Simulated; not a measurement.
What r²SCAN and CCSD(T) cost for GaSiH4O

GaSiH4O (SMILES [OH][Ga][SiH3]) has 7 atoms, and is taken here as neutral and with spin multiplicity 2. A run at the CCSD(T)/def2-SVP level (84 basis functions) finished in 31 s, on 1 thread of an Intel Xeon at 2.5 GHz (Skylake/Cascade Lake). Every run below took under a minute.

Neighbour distances: Ga–Si 2.47 Å, Ga–O 1.80 Å, Si–H 1.50 Å, O–H 0.97 Å. Single points, run with an electronic-structure code. Settings: unrestricted. Hardware for each run: 1 thread of an Intel Xeon at 2.5 GHz (Skylake/Cascade Lake).

Method   Basis                       Energy (hartree)  Correlation energy (hartree)  Wall time  Notes
MP2      def2-TZVPP (177 functions)  −2289.99955       −0.57705                      22 s       15 frozen orbitals
CCSD(T)  def2-SVP (84 functions)     −2289.49633       −0.52495                      31 s       15 frozen orbitals

No cost ratio is given, since the runs differ in settings.

Another geometry was used too. Neighbour distances: Ga–Si 2.85 Å, Ga–O 1.74 Å, Si–H 1.47 Å, O–H 0.95 Å. Single point, run with an electronic-structure code. Settings: def2-SVP (84 functions); unrestricted; no search from other starts. r²SCAN-D4 took 6.6 s on 1 thread of an Intel Xeon at 2.5 GHz (Skylake/Cascade Lake). Result: energy −2291.47839 hartree.

The CCSD(T)/def2-SVP run was launched with:
    dft run input.yaml --threads 1 --pin off --max-ram 2610MiB --events-out events.jsonl --progress --plain --runs-dir runs

Times are wall-clock times, each measured once on a host shared with other jobs, which makes it rough. The program was a development build of December 2026, and later builds may differ in speed. Unless noted, its times include a search for a lower state from other starts. Results belong to these settings; their convergence is not shown here.
